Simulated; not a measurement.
# The cost of calculations on CsZn4P3

The system is a crystal of composition CsZn4P3. A run at the HSE06 level (8 atoms, 4×4×2 k mesh) took 3.0 min, on one NVIDIA H100 GPU and 2 threads of an AMD EPYC 7R13 (Zen 3). Every run below took under five minutes.

Cell: 8 atoms, space group P4/mmm, edges of 4.059, 4.059 and 10.418 Å, angles of 90°, 21.45 Å³ per atom. Single points with forces and stress, computed with an electronic-structure code. Settings: no spin polarisation.

| Method | Basis | k mesh | Gap (eV) | Pressure (GPa) | Largest force (eV/Å) | Wall time | Hardware | Notes |
| --- | --- | --- | --- | --- | --- | --- | --- | --- |
| PBE | PAW, 420 eV | 6×6×4 | 0.09 | 1.7 | 0.278 | 15 s | 2 threads, AMD EPYC 7R13 (Zen 3) | also bands on a path |
| r²SCAN | PAW, 500 eV | 6×6×2 | 0.38 | 0.0 | 0.000 | 12 s | 2 threads, Arm Neoverse V1 |  |
| HSE06 | PAW, 420 eV | 4×4×2 | 0.90 | 1.4 | 0.133 | 3.0 min | 1 × NVIDIA H100 + 2 threads, AMD EPYC 7R13 (Zen 3) | also bands on a path and fields on a grid |

No ratio to PBE is drawn for r²SCAN or HSE06, since the runs differ in hardware and settings.

Starting cell: 8 atoms, space group P4/mmm, edges of 4.026, 4.026 and 10.198 Å, angles of 90°, 20.67 Å³ per atom. Relaxation of cell and atoms, run with an electronic-structure code. Further output: fields on a grid. Settings: plane waves to 500 eV with PAW; a 6×6×2 k mesh; no spin polarisation. r²SCAN+rVV10 took 38 s on 4 threads of an Arm Neoverse V1. Result: relaxed volume 20.99 Å³/atom, gap 0.38 eV.

The r²SCAN+rVV10 run was launched with `dft run input.yaml --threads 4 --pin off --max-ram 4608MiB --backend cpu --events-out ev --progress --plain --runs-dir out`.

Times are wall-clock times, each measured once on a host shared with other jobs, which makes it rough. Other jobs may have used the GPU too. The times of the program are those of a development build of December 2026. Gaps are read on the k mesh, which can miss the band edges. Results belong to these settings; their convergence is not shown here.
